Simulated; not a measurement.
How long does CCSD(T) take for Si2PF?

Si2PF (SMILES F[Si]#P=[Si]) has 4 atoms, and is taken here as neutral and with spin multiplicity 1. A run at the CCSD(T)/def2-TZVPP level (157 basis functions) took 15 s, on 1 thread of an Intel Xeon 6975P-C (Granite Rapids). Every run below took under a minute.

Neighbour distances: Si–P 2.07 to 2.28 Å, Si–F 1.67 Å. Single points, run with an electronic-structure code. Each run used 1 thread of an Intel Xeon 6975P-C (Granite Rapids).

Method   Basis                       Energy (hartree)  Correlation energy (hartree)  HOMO–LUMO gap (eV)  Dipole (D)  Wall time  Notes
PBE0     def2-TZVPD (169 functions)  −1019.78242       –                             3.71                0.66        3.9 s      also forces
CCSD(T)  def2-TZVPP (157 functions)  −1018.74763       −0.64643                      –                   –           15 s       16 frozen orbitals

No cost ratio is given, since the runs differ in settings.

Another geometry was used too. Neighbour distances: Si–P 2.10 to 2.21 Å, Si–F 1.63 Å. Single point, run with an electronic-structure code. Settings: def2-SVP (68 functions); no search from other starts. r²SCAN-D4 took 0.92 s on 1 thread of an Intel Xeon 6975P-C (Granite Rapids). Result: energy −1019.67723 hartree, HOMO–LUMO gap 2.20 eV.

The CCSD(T)/def2-TZVPP run was launched with:
    dft run input.yaml --threads 1 --pin off --max-ram 2610MiB --events-out events.jsonl --progress --plain --runs-dir runs

Each time is the wall time of a single run on a host shared with other jobs, which makes it rough. The times of the program are those of a development build of December 2026. Unless noted, its times include a search for a lower state from other starts. Results belong to these settings; their convergence is not shown here.
